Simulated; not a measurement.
How long does CCSD(T) take for C4H12GeS?

C4H12GeS has 18 atoms, and is taken here as neutral and with spin multiplicity 1. A run at the CCSD(T)/def2-TZVPP level (382 basis functions) needed 12 s, on one NVIDIA H100 GPU and 2 threads of an AMD EPYC 7R13 (Zen 3). Every run below took under a minute.

Neighbour distances include: Ge–S 2.22 Å, C–C 1.33 to 1.50 Å, Ge–H 1.53 to 1.54 Å, S–H 1.35 Å. No bond of normal length joins GeH4S and C4H8, which come within 2.53 Å. Single points, run with an electronic-structure code.

Method     Basis                       Energy (hartree)  Correlation energy (hartree)  HOMO–LUMO gap (eV)  Wall time  Hardware                                            Notes
LDA        def2-TZVPP (382 functions)  −2628.83789       –                             –                   2.4 s      1 × NVIDIA H100 + 2 threads, AMD EPYC 7R13 (Zen 3)
PBE-D4     def2-TZVPP (382 functions)  −2634.20185       –                             –                   3.1 s      1 × NVIDIA H100 + 2 threads, AMD EPYC 7R13 (Zen 3)
B97M-V     def2-TZVPP (382 functions)  −2634.43351       –                             –                   4.7 s      1 × NVIDIA H100 + 2 threads, AMD EPYC 7R13 (Zen 3)
r²SCAN-D4  def2-TZVPP (382 functions)  −2634.77565       –                             –                   3.5 s      1 × NVIDIA H100 + 2 threads, AMD EPYC 7R13 (Zen 3)
HF         STO-3G (59 functions)       −2601.51775       –                             –                   0.71 s     2 threads, AMD EPYC 7R13 (Zen 3)
B3LYP-D4   def2-TZVPP (382 functions)  −2635.01370       –                             –                   2.7 s      1 × NVIDIA H100 + 2 threads, AMD EPYC 7R13 (Zen 3)
PBE0-D4    def2-TZVPP (382 functions)  −2634.31998       –                             7.19                2.7 s      1 × NVIDIA H100 + 2 threads, AMD EPYC 7R13 (Zen 3)
ωB97M-V    def2-TZVPP (382 functions)  −2634.66637       –                             –                   4.2 s      1 × NVIDIA H100 + 2 threads, AMD EPYC 7R13 (Zen 3)
PBE-QIDH   def2-TZVPP (382 functions)  −2633.87463       –                             –                   3.1 s      1 × NVIDIA H100 + 2 threads, AMD EPYC 7R13 (Zen 3)  18 frozen orbitals
MP2        def2-QZVPP (747 functions)  −2632.95022       −1.46207                      –                   6.5 s      1 × NVIDIA H100 + 2 threads, AMD EPYC 7R13 (Zen 3)  18 frozen orbitals
RPA@PBE    def2-TZVPP (382 functions)  −2633.26866       −1.92155                      –                   3.7 s      1 × NVIDIA H100 + 2 threads, AMD EPYC 7R13 (Zen 3)  18 frozen orbitals
CCSD(T)    def2-TZVPP (382 functions)  −2632.68869       −1.26140                      –                   12 s       1 × NVIDIA H100 + 2 threads, AMD EPYC 7R13 (Zen 3)  18 frozen orbitals

No ratio to PBE-D4/def2-TZVPP is drawn for the higher levels, because of different settings or a GPU on a shared host.

The CCSD(T)/def2-TZVPP run was launched with:
    dft run in.yaml --threads 2 --pin off --events-out ev --progress --plain --max-ram 20480MiB --backend cuda --devices 0, --max-vram 18GiB

Times are wall-clock times, each measured once on a host shared with other jobs, which makes it rough. Other jobs may have used the GPU too. The program was a development build of December 2026, and later builds may differ in speed. Unless noted, its times include a search for a lower state from other starts. The results hold for the settings shown, and need not be converged.
